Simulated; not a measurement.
# C3H4AlClO3 at 2 levels of theory: results, times and hardware

C3H4AlClO3 has 12 atoms, and is taken here with a charge of +1 and with spin multiplicity 2. A run at the PBE0/def2-SVPD level (212 basis functions) needed 86 s, on 2 threads of an Arm Neoverse V1. Every run below took under five minutes.

Neighbour distances include: Al–Cl 2.11 Å, Al–O 1.70 to 1.84 Å, C–O 1.27 Å, C–C 1.40 Å. Single point, run with an electronic-structure code. Settings: def2-SVPD (212 functions); unrestricted. PBE0 took 86 s on 2 threads of an Arm Neoverse V1. Result: energy −1043.79368 hartree.

Another geometry was used too. Neighbour distances include: Al–Cl 2.12 Å, Al–O 1.68 to 1.94 Å, C–O 1.18 to 1.24 Å, C–C 1.32 to 1.44 Å. The geometry need not be a minimum. Single point with forces, run with an electronic-structure code. Settings: def2-SVPD (212 functions); unrestricted. ωB97 took 44 s on 8 threads of an AMD EPYC. Result: energy −1044.28312 hartree.

The PBE0 run was launched with `dft run input.yaml --threads 2 --pin off --max-ram 6090MiB --events-out events.jsonl --progress --plain --runs-dir runs`.

Times are wall-clock times, each measured once on a shared host, where other jobs can slow it. The program was a development build of December 2026, and later builds may differ in speed. Unless noted, its times include a search for a lower state from other starts. The results hold for the settings shown, and need not be converged.
